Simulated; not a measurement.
# What MP2 and CCSD(T) cost for BSi2NH7Cl

BSi2NH7Cl has 12 atoms, and is taken here as neutral and with spin multiplicity 1. A run at the CCSD(T)/def2-SVP level (117 basis functions) needed 17 s, on 2 threads of an AMD EPYC 7R43 (Zen 3).

Neighbour distances include: Si–Cl 2.09 Å, Si–Si 2.56 Å, Si–N 1.74 to 1.75 Å, B–Si 2.05 to 2.15 Å. Single points, computed with an electronic-structure code. Hardware for each run: 2 threads of an AMD EPYC 7R43 (Zen 3).

| Method | Basis | Energy (hartree) | Correlation energy (hartree) | Wall time | Notes |
| --- | --- | --- | --- | --- | --- |
| MP2 | def2-TZVPP (286 functions) | −1121.47322 | −0.78249 | 14 s | 17 frozen orbitals |
| CCSD(T) | def2-SVP (117 functions) | −1120.91882 | −0.69504 | 17 s | 17 frozen orbitals |

No cost ratio is given, since the runs differ in settings.

The CCSD(T)/def2-SVP run was launched with `dft run input.yaml --threads 2 --pin off --max-ram 5220MiB --events-out events.jsonl --progress --plain --runs-dir runs`.

Each time is the wall time of a single run on a shared host, where other jobs can slow it. The program was a development build of December 2026, and later builds may differ in speed. Unless noted, its times include a search for a lower state from other starts. Results belong to these settings; their convergence is not shown here.
